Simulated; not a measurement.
# Timings for MgZn3O4: PBE, HSE06 and more

The system is a crystal of composition MgZn3O4. A run at the HSE06 level (8 atoms, 6×6×6 k mesh) took 4.6 min, on 4 threads of an Arm Neoverse V2. Every run below took under five minutes.

Cell: 8 atoms, space group R3m, edges of 10.656 Å, angles of 17.4°, 11.80 Å³ per atom. Single points with forces, stress and bands on a path, run with an electronic-structure code. Settings: no spin polarisation. Each run used 4 threads of an Arm Neoverse V2.
- PBE (plane waves to 420 eV with PAW; 10×10×10 mesh): 16 s; gap 1.12 eV, pressure 5.5 GPa, largest force 0.102 eV/Å
- r²SCAN (plane waves to 500 eV with PAW; 10×10×10 mesh): 33 s; gap 1.57 eV, pressure 0.0 GPa, largest force 0.001 eV/Å
- HSE06 (plane waves to 420 eV with PAW; 6×6×6 mesh): 4.6 min; gap 2.81 eV, pressure 1.3 GPa, largest force 0.056 eV/Å
- PBE0 (plane waves to 420 eV with PAW; 6×6×6 mesh): 4.2 min; gap 3.50 eV, pressure 1.1 GPa, largest force 0.047 eV/Å

No ratio to PBE is drawn for r²SCAN, HSE06 or PBE0, since the runs differ in settings.

Starting cell: 8 atoms, space group R3m, edges of 10.797 Å, angles of 17.4°, 12.28 Å³ per atom. Relaxation of cell and atoms, computed with an electronic-structure code. Settings: plane waves to 500 eV with PAW; an 8×8×8 k mesh; no spin polarisation. r²SCAN took 67 s on 4 threads of an Arm Neoverse V2. Result: relaxed volume 11.80 Å³/atom, gap 1.56 eV.

The HSE06 run was launched with `dft run input.yaml --threads 4 --pin off --max-ram 5529MiB --backend cpu --events-out ev --progress --plain --runs-dir out`.

Each time is the wall time of a single run on a host shared with other jobs, which makes it rough. The times of the program are those of a development build of December 2026. Gaps are read on the k mesh, which can miss the band edges. Results belong to these settings; their convergence is not shown here.
